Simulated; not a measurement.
What r²SCAN and CCSD(T) cost for C2H5F3N2Si2

C2H5F3N2Si2 (SMILES N#C[SiH](N[SiH3])C(F)(F)F) has 14 atoms, and is taken here as neutral and with spin multiplicity 1. A run at the CCSD(T)/def2-SVP level (159 basis functions) needed 2.8 min, on 2 threads of an Intel Xeon at 2.5 GHz (Skylake/Cascade Lake). Every run below took under five minutes.

Neighbour distances include: Si–N 1.71 to 1.76 Å, Si–C 1.86 to 1.93 Å, C–F 1.34 to 1.35 Å, C–N 1.16 Å. Single points, computed with an electronic-structure code. Each one ran with 2 threads of an Intel Xeon at 2.5 GHz (Skylake/Cascade Lake).

Method   Basis                       Energy (hartree)  Correlation energy (hartree)  Wall time  Notes
MP2      def2-TZVPP (371 functions)  −1065.70159       −1.68068                      56 s       17 frozen orbitals
CCSD(T)  def2-SVP (159 functions)    −1064.61396       −1.40069                      2.8 min    17 frozen orbitals

No ratio is drawn from the two times, since the runs differ in settings.

Another geometry was used too. Neighbour distances include: Si–N 1.71 to 1.76 Å, Si–C 1.87 to 1.94 Å, C–F 1.35 Å, C–N 1.14 Å. Single point, run with an electronic-structure code. Settings: def2-SVP (159 functions); no search from other starts. r²SCAN-D4 took 6.3 s on 2 threads of an Intel Xeon at 2.5 GHz (Skylake/Cascade Lake). Result: energy −1066.43455 hartree, HOMO–LUMO gap 5.34 eV.

The CCSD(T)/def2-SVP run was launched with:
    dft run input.yaml --threads 2 --pin off --max-ram 5220MiB --events-out events.jsonl --progress --plain --runs-dir runs

Times are wall-clock times, each measured once on a shared host, where other jobs can slow it. The program was a development build of December 2026, and later builds may differ in speed. Unless noted, its times include a search for a lower state from other starts. The results hold for the settings shown, and need not be converged.
